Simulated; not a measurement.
# The cost of calculations on InAlSnNH3

InAlSnNH3 has 7 atoms, and is taken here as neutral and with spin multiplicity 1. A run at the r²SCAN-D4/def2-SVP level (99 basis functions) needed 2.1 s, on 1 thread of an Intel Xeon 6975P-C (Granite Rapids). Every run below took under ten seconds.

Neighbour distances include: In–Al 2.84 Å, Sn–N 1.87 Å, In–N 2.48 Å, Al–N 1.90 Å. Single points, computed with an electronic-structure code. Hardware for each run: 1 thread of an Intel Xeon 6975P-C (Granite Rapids).
- r²SCAN-D4 (def2-SVP, 99 functions; no search from other starts; core potential): 2.1 s; energy −703.41108 hartree, HOMO–LUMO gap 2.99 eV
- HF (STO-3G, 71 functions): 1.5 s; energy −11940.60037 hartree

No ratio is drawn from the two times, since the runs differ in settings.

The r²SCAN-D4/def2-SVP run was launched with `dft run input.yaml --threads 1 --pin off --max-ram 2610MiB --events-out events.jsonl --progress --plain --runs-dir runs`.

Times are wall-clock times, each measured once on a shared host, where other jobs can slow it. The times of the program are those of a development build of December 2026. Unless noted, its times include a search for a lower state from other starts. Results belong to these settings; their convergence is not shown here.
